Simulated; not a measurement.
# B2NH: results and run times by method

B2NH has 4 atoms, and is taken here as neutral and with spin multiplicity 3, which need not be its ground state. A run at the CCSD(T)/def2-QZVPP level (201 basis functions) took 17 s, on 4 threads of an Intel Xeon 6975P-C (Granite Rapids). Every run below took under a minute.

Neighbour distances: B–N 1.26 to 1.37 Å, B–H 1.17 Å. Single points, computed with an electronic-structure code. Settings: unrestricted.

| Method | Basis | Energy (hartree) | Correlation energy (hartree) | Wall time | Hardware | Notes |
| --- | --- | --- | --- | --- | --- | --- |
| BLYP | def2-QZVPP (201 functions) | −104.93735 | – | 3.6 s | 1 thread, Intel Xeon 6975P-C (Granite Rapids) |  |
| PBE | def2-QZVPP (201 functions) | −104.81782 | – | 3.4 s | 1 thread, Intel Xeon 6975P-C (Granite Rapids) |  |
| B97M-V | def2-QZVPP (201 functions) | −104.97386 | – | 9.5 s | 1 thread, Intel Xeon 6975P-C (Granite Rapids) |  |
| r²SCAN | def2-QZVPP (201 functions) | −104.90605 | – | 5.5 s | 1 thread, Intel Xeon 6975P-C (Granite Rapids) |  |
| HF | def2-QZVPP (201 functions) | −104.35008 | – | 2.8 s | 1 thread, Intel Xeon 6975P-C (Granite Rapids) |  |
| B3LYP | def2-QZVPP (201 functions) | −104.97313 | – | 6.0 s | 1 thread, Intel Xeon 6975P-C (Granite Rapids) |  |
| PBE0 | def2-QZVPP (201 functions) | −104.82504 | – | 3.2 s | 1 thread, Intel Xeon 6975P-C (Granite Rapids) |  |
| ωB97M-V | def2-QZVPP (201 functions) | −104.91537 | – | 7.5 s | 1 thread, Intel Xeon 6975P-C (Granite Rapids) |  |
| B2PLYP | def2-QZVPP (201 functions) | −104.87576 | – | 9.0 s | 1 thread, Intel Xeon 6975P-C (Granite Rapids) | 3 frozen orbitals |
| CCSD(T) | def2-TZVPP (107 functions) | −104.70443 | −0.35895 | 4.8 s | 1 × NVIDIA H100 + 2 threads, AMD EPYC 7R13 (Zen 3) | 3 frozen orbitals |
| CCSD(T) | def2-QZVPP (201 functions) | −104.73023 | −0.38015 | 17 s | 4 threads, Intel Xeon 6975P-C (Granite Rapids) | 3 frozen orbitals |

No ratio to PBE/def2-QZVPP is drawn for the higher levels, because of different hardware or settings or searches for a lower state.

The CCSD(T)/def2-QZVPP run was launched with `dft run in.yaml --threads 4 --pin off --events-out ev --progress --plain --max-ram 9574MiB`.

Each time is the wall time of a single run on a shared host, where other jobs can slow it. Other jobs may have used the GPU too. The times of the program are those of a development build of December 2026. Unless noted, its times include a search for a lower state from other starts. The results hold for the settings shown, and need not be converged.
